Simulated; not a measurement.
CH2Ga: results and run times by method

CH2Ga has 4 atoms, and is taken here as neutral and with spin multiplicity 6, which need not be its ground state. A run at the RPA@PBE/cc-pVTZ level (101 basis functions) finished in 4.4 s, on one NVIDIA H100 GPU and 2 threads of an AMD EPYC 7R13 (Zen 3). Every run below took under ten seconds.

Neighbour distances: Ga–C 1.95 Å, Ga–H 1.56 Å. Single points, computed with an electronic-structure code. Settings: cc-pVTZ (101 functions); unrestricted.

Method   Energy (hartree)  Correlation energy (hartree)  Wall time  Hardware                                            Notes
PBE      −1963.42442       –                             2.6 s      1 × NVIDIA H100 + 2 threads, AMD EPYC 7R13 (Zen 3)
r²SCAN   −1963.75039       –                             3.3 s      1 × NVIDIA H100 + 2 threads, AMD EPYC 7R13 (Zen 3)
HF       −1961.96414       –                             5.5 s      1 thread, AMD EPYC 7R13 (Zen 3)
B3LYP    −1963.82071       –                             1.6 s      1 × NVIDIA H100 + 2 threads, AMD EPYC 7R13 (Zen 3)
PBE0     −1963.47045       –                             2.0 s      1 × NVIDIA H100 + 2 threads, AMD EPYC 7R13 (Zen 3)
ωB97M-V  −1963.63434       –                             2.5 s      1 × NVIDIA H100 + 2 threads, AMD EPYC 7R13 (Zen 3)
B2PLYP   −1963.31182       –                             2.4 s      1 × NVIDIA H100 + 2 threads, AMD EPYC 7R13 (Zen 3)  15 frozen orbitals
RPA@PBE  −1962.26770       −0.33716                      4.4 s      1 × NVIDIA H100 + 2 threads, AMD EPYC 7R13 (Zen 3)  15 frozen orbitals

No ratio to PBE is drawn for the higher levels, because of searches for a lower state.

The RPA@PBE run was launched with:
    dft run in.yaml --threads 2 --pin off --events-out ev --progress --plain --max-ram 15360MiB --backend cuda --devices 0, --max-vram 18GiB

Each time is the wall time of a single run on a shared host, where other jobs can slow it. Other jobs may have used the GPU too. The times of the program are those of a development build of December 2026. Unless noted, its times include a search for a lower state from other starts. The results hold for the settings shown, and need not be converged.
